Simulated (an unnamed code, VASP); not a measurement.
# The cost of calculations on Ga2Sn2O3

The system is a crystal of composition Ga2Sn2O3. A run at the r²SCAN level (7 atoms, 8×8×4 k mesh) took 63 s in the unnamed code, on 1 thread of an Arm Neoverse V2.

Starting cell: 7 atoms, space group P4mm, edges of 3.903, 3.903 and 9.175 Å, angles of 90°, 19.97 Å³ per atom. Relaxation of cell and atoms, computed with VASP 6.6.1. Settings: plane waves to 600 eV with PAW (Ga_d, O, Sn_d); an 8×8×4 k mesh; no spin polarisation; PBE. Result: relaxed volume 19.97 Å³/atom, no gap.

Another cell: 7 atoms, space group P4mm, edges of 3.923, 3.923 and 9.076 Å, angles of 90°, 19.96 Å³ per atom. Single point with forces and stress, computed with the unnamed code. Settings: plane waves to 500 eV with PAW; an 8×8×4 k mesh; no spin polarisation. r²SCAN took 63 s on 1 thread of an Arm Neoverse V2. Result: no gap, pressure −3.7 GPa, largest force 0.235 eV/Å.

The r²SCAN run was launched with `dft run input.yaml --threads 1 --pin off --max-ram 2560MiB --backend cpu --events-out ev --progress --plain --runs-dir out`.

Times are wall-clock times, each measured once on a shared host, where other jobs can slow it. The unnamed code was a development build of December 2026, and later builds may differ in speed. Results belong to these settings; their convergence is not shown here.
